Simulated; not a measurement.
What PBE and CCSD(T) cost for C3H5ClO

C3H5ClO (SMILES OCC=CCl) has 10 atoms, and is taken here as neutral and with spin multiplicity 1. A run at the CCSD(T)/def2-TZVPP level (236 basis functions) needed 2.1 min, on 4 threads of an Arm Neoverse V1. Every run below took under five minutes.

Neighbour distances include: C–Cl 1.72 Å, C–O 1.41 Å, C–C 1.32 to 1.49 Å, O–H 0.96 Å. Single points, computed with an electronic-structure code. Hardware for each run: 4 threads of an Arm Neoverse V1.

Method     Basis                       Energy (hartree)  Correlation energy (hartree)  HOMO–LUMO gap (eV)  Dipole (D)  Wall time  Notes
PBE-D4     def2-TZVPP (236 functions)  −652.39558        –                             4.82                1.01        2.2 s      also forces
r²SCAN-D4  def2-TZVPP (236 functions)  −652.67320        –                             5.28                1.06        4.0 s      also forces
B3LYP-D4   def2-TZVPP (236 functions)  −652.84282        –                             6.60                1.07        3.9 s      also forces
PBE0-D4    def2-TZVPP (236 functions)  −652.44328        –                             7.06                –           2.6 s
ωB97X-V    def2-TZVPP (236 functions)  −652.68278        –                             11.59               –           6.5 s
B2PLYP     def2-TZVPP (236 functions)  −652.52508        –                             –                   –           4.8 s      9 frozen orbitals
MP2        def2-QZVPP (448 functions)  −651.94740        −0.99158                      –                   –           19 s       9 frozen orbitals
CCSD(T)    def2-TZVPP (236 functions)  −651.93677        −1.00255                      –                   –           2.1 min    9 frozen orbitals

At the same numerical settings on the same kind of machine, r²SCAN-D4/def2-TZVPP took about 1.9 times as long as PBE-D4/def2-TZVPP, and B3LYP-D4/def2-TZVPP about 1.8 times. No ratio to PBE-D4/def2-TZVPP is drawn for the other higher levels, since the runs differ in settings.

The CCSD(T)/def2-TZVPP run was launched with:
    dft run in.yaml --threads 4 --pin off --events-out ev --progress --plain --max-ram 10444MiB

Each time is the wall time of a single run on a shared host, where other jobs can slow it. The times of the program are those of a development build of December 2026. Unless noted, its times include a search for a lower state from other starts. The results hold for the settings shown, and need not be converged.
